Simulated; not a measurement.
# CH3BO: results and run times by method

CH3BO has 6 atoms, and is taken here with a charge of +1 and with spin multiplicity 2. A run at the CCSD(T)/def2-TZVPP level (135 basis functions) took 31 s, on 2 threads of an Arm Neoverse V1. Every run below took under a minute.

Neighbour distances: C–O 1.22 Å, B–C 1.54 Å, C–H 1.10 Å, B–H 1.19 Å. Single points, run with an electronic-structure code. Settings: unrestricted. Each run used 2 threads of an Arm Neoverse V1.

| Method | Basis | Energy (hartree) | Correlation energy (hartree) | Wall time | Notes |
| --- | --- | --- | --- | --- | --- |
| PBE-D4 | def2-TZVPP (135 functions) | −139.43143 | – | 1.9 s |  |
| r²SCAN-D4 | def2-TZVPP (135 functions) | −139.52520 | – | 4.3 s |  |
| B3LYP-D4 | def2-TZVPP (135 functions) | −139.61294 | – | 2.1 s |  |
| PBE0-D4 | def2-TZVPP (135 functions) | −139.43466 | – | 1.9 s |  |
| ωB97M-V | def2-TZVPP (135 functions) | −139.54322 | – | 7.0 s |  |
| B2PLYP | def2-TZVPP (135 functions) | −139.48904 | – | 4.6 s | 3 frozen orbitals |
| MP2 | def2-QZVPP (261 functions) | −139.29137 | −0.45355 | 12 s | 3 frozen orbitals |
| CCSD(T) | def2-TZVPP (135 functions) | −139.31323 | −0.48182 | 31 s | 3 frozen orbitals |

No ratio to PBE-D4/def2-TZVPP is drawn for the higher levels, because of different settings or searches for a lower state.

The CCSD(T)/def2-TZVPP run was launched with `dft run in.yaml --threads 2 --pin off --events-out ev --progress --plain --max-ram 4352MiB`.

Each time is the wall time of a single run on a host shared with other jobs, which makes it rough. The program was a development build of December 2026, and later builds may differ in speed. Unless noted, its times include a search for a lower state from other starts. Results belong to these settings; their convergence is not shown here.
